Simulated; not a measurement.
# C3H5BrN2Si: results and run times by method

C3H5BrN2Si (SMILES [SiH3]n1nccc1Br) has 12 atoms, and is taken here as neutral and with spin multiplicity 1. A run at the CCSD(T)/def2-SVP level (145 basis functions) finished in 2.3 min, on 2 threads of an AMD EPYC (Zen 3).

Neighbour distances include: C–Br 1.88 Å, Si–N 1.81 Å, N–N 1.37 Å, C–N 1.34 to 1.38 Å. Single points, run with an electronic-structure code. Each one ran with 2 threads of an AMD EPYC (Zen 3).

| Method | Basis | Energy (hartree) | Correlation energy (hartree) | Wall time | Notes |
| --- | --- | --- | --- | --- | --- |
| MP2 | def2-TZVPP (315 functions) | −3088.11215 | −1.28388 | 53 s | 19 frozen orbitals |
| CCSD(T) | def2-SVP (145 functions) | −3087.28515 | −1.13040 | 2.3 min | 19 frozen orbitals |

No ratio is drawn from the two times, since the runs differ in settings.

Another geometry was used too. Neighbour distances include: C–Br 1.87 Å, Si–N 1.77 Å, N–N 1.34 Å, C–N 1.31 to 1.35 Å. Single point, computed with an electronic-structure code. Settings: def2-SVP (145 functions); no search from other starts. r²SCAN-D4 took 11 s on 2 threads of an AMD EPYC (Zen 3). Result: energy −3089.73235 hartree, HOMO–LUMO gap 5.38 eV.

The CCSD(T)/def2-SVP run was launched with `dft run input.yaml --threads 2 --pin off --max-ram 5220MiB --events-out events.jsonl --progress --plain --runs-dir runs`.

Each time is the wall time of a single run on a host shared with other jobs, which makes it rough. The program was a development build of December 2026, and later builds may differ in speed. Unless noted, its times include a search for a lower state from other starts. Results belong to these settings; their convergence is not shown here.
